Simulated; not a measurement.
# How long does r²SCAN take for In63P63S?

The system is a supercell of composition In63P63S. A run at the r²SCAN level (127 atoms, 2×2×2 shifted k mesh) finished in 18 s, on one NVIDIA H100 GPU and 4 threads of an AMD EPYC 7R13 (Zen 3).

Cell: 127 atoms, edges of 16.711 Å, angles of 60°, 25.98 Å³ per atom. Single points with forces, run with an electronic-structure code. Settings: a 2×2×2 shifted k mesh; no spin polarisation. Hardware for each run: one NVIDIA H100 GPU and 4 threads of an AMD EPYC 7R13 (Zen 3).

| Method | Basis | Gap (eV) | Largest force (eV/Å) | Wall time | Notes |
| --- | --- | --- | --- | --- | --- |
| PBE | PAW (an earlier set), 420 eV | none | 0.105 | 49 s | started from an earlier run; also populations and analysis of states |
| r²SCAN | PAW (an earlier set), 500 eV | none | 0.187 | 18 s |  |

No ratio is drawn from the two times, since the runs differ in settings.

Times are wall-clock times, each measured once on a host shared with other jobs, which makes it rough. Other jobs may have used the GPU too. The program was a development build of December 2026, and later builds may differ in speed. Results belong to these settings; their convergence is not shown here.
